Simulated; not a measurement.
How long does CCSD(T) take for AlHIBr?

AlHIBr (SMILES [Br][AlH][I]) has 4 atoms, and is taken here as neutral and with spin multiplicity 1. A run at the CCSD(T)/def2-TZVPP level (154 basis functions) took 18 s, on 2 threads of an Arm Neoverse V2. Every run below took under a minute.

Neighbour distances: Al–I 2.46 Å, Al–Br 2.24 Å, Al–H 1.57 Å. Single points, run with an electronic-structure code. Settings: def2-TZVPP (154 functions); core potential. Each run used 2 threads of an Arm Neoverse V2.

Method     Energy (hartree)  Correlation energy (hartree)  HOMO–LUMO gap (eV)  Wall time  Notes
PBE-D4     −3114.48845       –                             –                   1.8 s
r²SCAN-D4  −3115.10123       –                             –                   4.5 s
B3LYP-D4   −3115.17727       –                             –                   2.9 s
PBE0-D4    −3114.62954       –                             6.19                2.8 s
ωB97M-V    −3114.84732       –                             –                   10 s
CCSD(T)    −3112.56824       −0.84752                      –                   18 s       18 frozen orbitals

At the same numerical settings on the same kind of machine, r²SCAN-D4 took about 2.5 times as long as PBE-D4, ωB97M-V about 5.6 times and CCSD(T) about 10 times.

The CCSD(T) run was launched with:
    dft run in.yaml --threads 2 --pin off --events-out ev --progress --plain --max-ram 4352MiB

Times are wall-clock times, each measured once on a shared host, where other jobs can slow it. The program was a development build of December 2026, and later builds may differ in speed. Unless noted, its times include a search for a lower state from other starts. Results belong to these settings; their convergence is not shown here.
